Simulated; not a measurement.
What PBE and RPA@PBE cost for RuN

RuN has 2 atoms, and is taken here with a charge of +1 and with spin multiplicity 3, which need not be its ground state. A run at the RPA@PBE/def2-TZVPP level (87 basis functions) needed 18 s, on 1 thread of an AMD EPYC 7R13 (Zen 3).

Neighbour distances: Ru–N 1.54 Å. Single points, computed with an electronic-structure code. Settings: unrestricted; core potential.

Method   Basis                       Energy (hartree)  Correlation energy (hartree)  Wall time  Hardware                                            Notes
LDA      def2-SVP (45 functions)     −148.56455        –                             3.2 s      1 thread, Arm Neoverse V2
PBE      def2-SVP (45 functions)     −149.15353        –                             6.0 s      1 thread, Arm Neoverse V2
B97M-V   def2-SVP (45 functions)     −149.15832        –                             23 s       1 thread, Arm Neoverse V2
r²SCAN   def2-SVP (45 functions)     −149.18816        –                             21 s       1 thread, Arm Neoverse V2
HF       def2-SVP (45 functions)     −148.12069        –                             2.6 s      1 thread, Arm Neoverse V2
B3LYP    def2-SVP (45 functions)     −149.20121        –                             4.7 s      1 thread, Arm Neoverse V2
PBE0     def2-SVP (45 functions)     −149.09331        –                             4.2 s      1 thread, Arm Neoverse V2
ωB97M-V  def2-SVP (45 functions)     −149.05746        –                             12 s       1 thread, Arm Neoverse V2
B2PLYP   def2-SVP (45 functions)     −148.93125        –                             10 s       1 thread, Arm Neoverse V2                           5 frozen orbitals
B2PLYP   def2-QZVPP (145 functions)  −149.07230        –                             8.5 s      1 × NVIDIA H100 + 2 threads, AMD EPYC 7R13 (Zen 3)  5 frozen orbitals
RPA@PBE  def2-SVP (45 functions)     −148.61240        −0.55017                      7.5 s      1 thread, Arm Neoverse V2                           5 frozen orbitals
RPA@PBE  def2-TZVPP (87 functions)   −148.85152        −0.69012                      18 s       1 thread, AMD EPYC 7R13 (Zen 3)                     5 frozen orbitals

No ratio to PBE/def2-SVP is drawn for the higher levels, because of different hardware or settings or searches for a lower state. ⟨S²⟩ of the unrestricted determinant reaches 2.94, against 2.00 for a pure spin state.

The RPA@PBE/def2-TZVPP run was launched with:
    dft run in.yaml --threads 1 --pin off --events-out ev --progress --plain --max-ram 4096MiB --backend cpu

Each time is the wall time of a single run on a host shared with other jobs, which makes it rough. Other jobs may have used the GPU too. The program was a development build of December 2026, and later builds may differ in speed. Unless noted, its times include a search for a lower state from other starts. Results belong to these settings; their convergence is not shown here.
